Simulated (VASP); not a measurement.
# How long does r²SCAN take for Al7P8?

The system is a supercell of composition Al7P8. A run at the r²SCAN level (15 atoms, 1×1×1 k mesh) finished in 1.8 min in VASP, with 1 MPI rank on an Intel Xeon 6975P-C (Granite Rapids). Every run below took under five minutes.

Cell: 15 atoms, edges of 7.720 Å, angles of 60°, 21.69 Å³ per atom. Single point with forces, stress and fields on a grid, run with VASP 6.6.1. Settings: plane waves to 520 eV with PAW (Al, P); a 2×2×2 k mesh; no spin polarisation. PBE took 2.7 min with 1 MPI rank on an Intel Xeon Platinum 8375C (Ice Lake). Result: no gap, pressure 1.0 GPa, largest force 0.011 eV/Å.

Another structure of this composition: 15 atoms, edges of 7.658 Å, angles of 60°, 21.17 Å³ per atom. Single point with forces, stress and populations, run with VASP 6.6.1. Settings: plane waves to 440 eV with PAW (Al, P); a 1×1×1 k mesh; spin-polarised. r²SCAN took 1.8 min with 1 MPI rank on an Intel Xeon 6975P-C (Granite Rapids). Result: pressure 7.3 GPa, largest force 1.236 eV/Å, net moment 3.00 μB.

The forces show that the atoms are well away from equilibrium. The time of r²SCAN includes a first step with PBE, which took 31 s.

Each step of the r²SCAN run was launched with `mpirun -np 1 vasp_gam > vasp.out`.

Times are wall-clock times, each measured once on a shared host, where other jobs can slow it. The 1×1×1 and 2×2×2 meshes are coarse, and a denser one would cost more. Results belong to these settings; their convergence is not shown here.
